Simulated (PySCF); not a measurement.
# The cost of calculations on C7H10NP

C7H10NP (SMILES C=Cc1cpcn1CC) has 19 atoms, and is taken here as neutral and with spin multiplicity 1. An NMR calculation at the PBE0/pcSseg-1 level (210 basis functions) needed 61 s in PySCF, on 1 thread of an Arm Neoverse N1. Every run below took under five minutes.

Neighbour distances: C–P 1.73 to 1.76 Å, C–N 1.36 to 1.46 Å, C–C 1.34 to 1.52 Å, C–H 1.09 to 1.10 Å. TDDFT calculation with polarisability, run with PySCF 2.14.0 (with in-house routines). Settings: def2-SVPD (264 functions); density fitting; continuum solvent, chloroform. CAM-B3LYP (6 singlets) took 2.0 min on 1 thread of an Arm Neoverse N1. Result: lowest singlet excitation 4.64 eV, HOMO–LUMO gap 7.36 eV.

The geometry is the same as above. NMR calculation, run with PySCF 2.14.0 (with in-house routines). Settings: pcSseg-1 (210 functions); density fitting; continuum solvent, tetrahydrofuran. PBE0 took 61 s on 1 thread of an Arm Neoverse N1. Result: mean C shielding 75.7 ppm, mean H shielding 26.60 ppm, HOMO–LUMO gap 5.26 eV.

Each time is the wall time of a single run on a shared host, where other jobs can slow it. Results belong to these settings; their convergence is not shown here.
